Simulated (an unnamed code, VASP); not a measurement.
# What PBE and r²SCAN cost for YPH4O6

The system is a periodic cell of composition YPH4O6. A run at the r²SCAN level (24 atoms, 5×5×5 k mesh) finished in 78 s in the unnamed code, on 1 thread of an Intel Xeon 6975P-C (Granite Rapids).

Cell: 24 atoms, space group C2/c, edges of 8.147, 8.147 and 5.612 Å, angles of 99.5°, 99.5° and 134.9°, 9.94 Å³ per atom. Single points with forces, stress, populations and field gradients, computed with the unnamed code. Settings: a 5×5×5 k mesh; no spin polarisation. Each run used 1 thread of an Intel Xeon 6975P-C (Granite Rapids).
- PBE (plane waves to 420 eV with PAW): 37 s; gap 5.77 eV, pressure 0.0 GPa, largest force 0.268 eV/Å
- r²SCAN (plane waves to 500 eV with PAW; also fields on a grid): 78 s; gap 6.34 eV, pressure −4.3 GPa, largest force 0.640 eV/Å

No cost ratio is given, since the runs differ in settings.

The cell is the same as above. Single point with forces, stress and field gradients, run with VASP 6.6.1. Settings: plane waves to 520 eV with PAW (H, O, P, Y_sv); a 5×5×5 k mesh; no spin polarisation; r²SCAN on one NVIDIA H100 GPU and 1 MPI rank on an AMD EPYC 7R13 (Zen 3). Result: gap 6.33 eV, pressure −4.8 GPa, largest force 0.689 eV/Å.

The forces show that the atoms are well away from equilibrium.

The r²SCAN (unnamed code) run was launched with `dft run input.yaml --threads 1 --pin off --max-ram 2560MiB --backend cpu --events-out ev --progress --plain --runs-dir out`.

Each time is the wall time of a single run on a shared host, where other jobs can slow it. The times of the unnamed code are those of a development build of December 2026. Gaps are read on the k mesh, which can miss the band edges. Results belong to these settings; their convergence is not shown here.
